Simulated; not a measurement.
# What r²SCAN and CCSD(T) cost for C6H6FN

C6H6FN (SMILES C=Cc1[nH]ccc1F) has 14 atoms, and is taken here as neutral and with spin multiplicity 1. A run at the CCSD(T)/def2-SVP level (142 basis functions) took 81 s, on 2 threads of an Arm Neoverse V1. Every run below took under five minutes.

Neighbour distances include: C–F 1.33 Å, C–N 1.36 to 1.38 Å, C–C 1.34 to 1.44 Å, N–H 1.01 Å. Single points, run with an electronic-structure code. Each run used 2 threads of an Arm Neoverse V1.

| Method | Basis | Energy (hartree) | Correlation energy (hartree) | Wall time | Notes |
| --- | --- | --- | --- | --- | --- |
| MP2 | def2-TZVPP (332 functions) | −386.09333 | −1.40022 | 22 s | 8 frozen orbitals |
| CCSD(T) | def2-SVP (142 functions) | −385.47326 | −1.21912 | 81 s | 8 frozen orbitals |

No ratio is drawn from the two times, since the runs differ in settings.

Another geometry was used too. Neighbour distances include: C–F 1.34 Å, C–N 1.35 to 1.37 Å, C–C 1.33 to 1.44 Å, N–H 1.01 Å. Single point, computed with an electronic-structure code. Settings: def2-SVP (142 functions); no search from other starts. r²SCAN-D4 took 4.2 s on 2 threads of an Arm Neoverse V1. Result: energy −386.31386 hartree, HOMO–LUMO gap 3.82 eV.

The CCSD(T)/def2-SVP run was launched with `dft run input.yaml --threads 2 --pin off --max-ram 5220MiB --events-out events.jsonl --progress --plain --runs-dir runs`.

Each time is the wall time of a single run on a shared host, where other jobs can slow it. The program was a development build of December 2026, and later builds may differ in speed. Unless noted, its times include a search for a lower state from other starts. The results hold for the settings shown, and need not be converged.
